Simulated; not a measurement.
# The cost of calculations on CH2ClZn

CH2ClZn has 5 atoms, and is taken here with a charge of +1 and with spin multiplicity 1. A run at the CCSD(T)/def2-TZVPP level (165 basis functions) took 29 s, on 2 threads of an Intel Xeon Platinum 8259CL (Cascade Lake).

Neighbour distances: Zn–Cl 2.05 Å, Zn–C 1.97 Å, C–H 1.10 Å. Single points, run with an electronic-structure code. Settings: def2-TZVPP (165 functions). Hardware for each run: 2 threads of an Intel Xeon Platinum 8259CL (Cascade Lake).

| Method | Energy (hartree) | Correlation energy (hartree) | HOMO–LUMO gap (eV) | Wall time | Notes |
| --- | --- | --- | --- | --- | --- |
| PBE-D4 | −2278.07326 | – | – | 6.0 s |  |
| r²SCAN-D4 | −2278.51088 | – | – | 9.5 s |  |
| B3LYP-D4 | −2278.65267 | – | – | 5.5 s |  |
| PBE0-D4 | −2278.12907 | – | 2.18 | 4.8 s |  |
| ωB97M-V | −2278.44041 | – | – | 11 s |  |
| CCSD(T) | −2276.88166 | −0.82059 | – | 29 s | 15 frozen orbitals |

On like hardware and at like settings, r²SCAN-D4 took about 1.6 times as long as PBE-D4, ωB97M-V about 1.8 times and CCSD(T) about 4.7 times.

The CCSD(T) run was launched with `dft run in.yaml --threads 2 --pin off --events-out ev --progress --plain --max-ram 4352MiB`.

Times are wall-clock times, each measured once on a shared host, where other jobs can slow it. The program was a development build of December 2026, and later builds may differ in speed. Unless noted, its times include a search for a lower state from other starts. Results belong to these settings; their convergence is not shown here.
